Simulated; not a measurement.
# Timings for Cu6Al: PBE, RPA@PBE and more

Cu6Al has 7 atoms, and is taken here with a charge of −1 and with spin multiplicity 1. A run at the RPA@PBE/def2-SVPD level (228 basis functions) needed 20 s, on 4 threads of an Intel Xeon Platinum 8259CL (Cascade Lake), building on an earlier run. Every run below took under a minute.

Neighbour distances: Cu–Cu 2.33 to 2.59 Å, Cu–Al 2.38 to 2.65 Å. Single points, computed with an electronic-structure code. Settings: no search from other starts; started from an earlier run. Hardware for each run: 4 threads of an Intel Xeon Platinum 8259CL (Cascade Lake).

| Method | Basis | Energy (hartree) | Correlation energy (hartree) | HOMO–LUMO gap (eV) | Wall time | Notes |
| --- | --- | --- | --- | --- | --- | --- |
| LDA | def2-TZVPD (331 functions) | −10068.32372 | – | 0.52 | 9.5 s |  |
| PBE-D4 | def2-TZVPD (331 functions) | −10084.29291 | – | 0.54 | 15 s | also forces |
| r²SCAN-D4 | def2-TZVPD (331 functions) | −10085.74168 | – | 0.66 | 30 s |  |
| PBE0-D4 | def2-TZVPD (331 functions) | −10084.22511 | – | 1.64 | 44 s |  |
| r²SCANh-D4 | def2-TZVPD (331 functions) | −10085.58478 | – | 1.10 | 51 s |  |
| B2PLYP | def2-TZVPD (331 functions) | −10083.86859 | – | – | 58 s | 59 frozen orbitals |
| MP2 | def2-SVPD (228 functions) | −10076.23679 | −2.14848 | – | 36 s | 59 frozen orbitals |
| RPA@PBE | def2-SVPD (228 functions) | −10076.56905 | −2.73504 | – | 20 s | 59 frozen orbitals |

No ratio to PBE-D4/def2-TZVPD is drawn for the higher levels, since the runs differ in settings.

The RPA@PBE/def2-SVPD run was launched with `dft run in.yaml --threads 4 --pin off --events-out ev --progress --plain --max-ram 4787MiB`.

Times are wall-clock times, each measured once on a host shared with other jobs, which makes it rough. The program was a development build of December 2026, and later builds may differ in speed. Results belong to these settings; their convergence is not shown here.
